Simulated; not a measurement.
The cost of calculations on AlH3O3

The system is a periodic cell of composition AlH3O3. A run at the r²SCAN level (14 atoms, 5×5×4 k mesh) finished in 26 s, on 1 thread of an Intel Xeon Platinum 8488C (Sapphire Rapids).

Cell: 14 atoms, space group P-1, edges of 5.066, 5.070 and 5.257 Å, angles of 106.9°, 96.3° and 118.1°, 7.79 Å³ per atom. Single points with forces, stress, populations and field gradients, computed with an electronic-structure code. Settings: a 5×5×4 k mesh; no spin polarisation. Each one ran with 1 thread of an Intel Xeon Platinum 8488C (Sapphire Rapids).

Method  Basis        Gap (eV)  Pressure (GPa)  Largest force (eV/Å)  Wall time
PBE     PAW, 420 eV  4.95      0.0             0.123                 14 s
r²SCAN  PAW, 500 eV  5.62      −5.2            0.522                 26 s

No cost ratio is given, since the runs differ in settings.

The r²SCAN run was launched with:
    dft run input.yaml --threads 1 --pin off --max-ram 2560MiB --backend cpu --events-out ev --progress --plain --runs-dir out

Times are wall-clock times, each measured once on a shared host, where other jobs can slow it. The program was a development build of December 2026, and later builds may differ in speed. Gaps are read on the k mesh, which can miss the band edges. Results belong to these settings; their convergence is not shown here.
